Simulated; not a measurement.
# What HF and r²SCAN cost for SiPSO

SiPSO (SMILES [S-]P1#[Si]O1) has 4 atoms, and is taken here with a charge of −1 and with spin multiplicity 1. A run at the r²SCAN-D4/def2-SVPD level (98 basis functions) took 8.8 s, on 1 thread of an Intel Xeon at 2.5 GHz (Skylake/Cascade Lake). Every run below took under ten seconds.

Neighbour distances: P–S 1.99 Å, Si–P 2.20 Å, P–O 1.76 Å, Si–O 1.66 Å. Single points, run with an electronic-structure code. Hardware for each run: 1 thread of an Intel Xeon at 2.5 GHz (Skylake/Cascade Lake).

| Method | Basis | Energy (hartree) | Wall time | Notes |
| --- | --- | --- | --- | --- |
| r²SCAN-D4 | def2-SVPD (98 functions) | −1103.86388 | 8.8 s | no search from other starts |
| HF | STO-3G (32 functions) | −1089.30794 | 2.1 s |  |

No cost ratio is given, since the runs differ in settings. A busy host probably lengthened the runs of r²SCAN-D4/def2-SVPD and HF/STO-3G.

The r²SCAN-D4/def2-SVPD run was launched with `dft run input.yaml --threads 1 --pin off --max-ram 2610MiB --events-out events.jsonl --progress --plain --runs-dir runs`.

Times are wall-clock times, each measured once on a host shared with other jobs, which makes it rough. The program was a development build of December 2026, and later builds may differ in speed. Unless noted, its times include a search for a lower state from other starts. Results belong to these settings; their convergence is not shown here.
